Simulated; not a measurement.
How long does HSE06 take for B12SbN11?

The system is a supercell of composition B12SbN11 with a charge of −1 per cell. A run at the HSE06 level (24 atoms, 1×1×1 shifted k mesh) finished in 4.8 s, on one NVIDIA H100 GPU and 4 threads of an AMD EPYC 7R13 (Zen 3). Every run below took under ten seconds.

Cell: 24 atoms, edges of 5.099, 5.099 and 7.649 Å, angles of 60°, 5.86 Å³ per atom. Single points with forces, populations and analysis of states, computed with an electronic-structure code. Settings: a 1×1×1 shifted k mesh; spin-polarised; symmetry off.

Method  Basis        Gap (eV)  Largest force (eV/Å)  Net moment (μB)  Wall time  Hardware
r²SCAN  PAW, 500 eV  0.96      0.537                 1.00             9.5 s      4 threads, AMD EPYC 7R13 (Zen 3)
HSE06   PAW, 420 eV  1.76      0.351                 1.00             4.8 s      1 × NVIDIA H100 + 4 threads, AMD EPYC 7R13 (Zen 3)

No cost ratio is given, since the runs differ in hardware and settings. At one k point in this cell, the results of HSE06 may be off.

The HSE06 run was launched with:
    dft run in.yaml --threads 4 --pin off --max-ram 42750MiB --runs-dir r --events-out ev --progress --plain --backend cuda --devices 0, --max-vram 37GiB

Times are wall-clock times, each measured once on a host shared with other jobs, which makes it rough. Other jobs may have used the GPU too. The program was a development build of December 2026, and later builds may differ in speed. With spin, its times can include a search for a lower state. Gaps lie between the cell's highest filled and lowest empty level on the k mesh. The 1×1×1 mesh is coarse, and a denser one would cost more. Results belong to these settings; their convergence is not shown here.
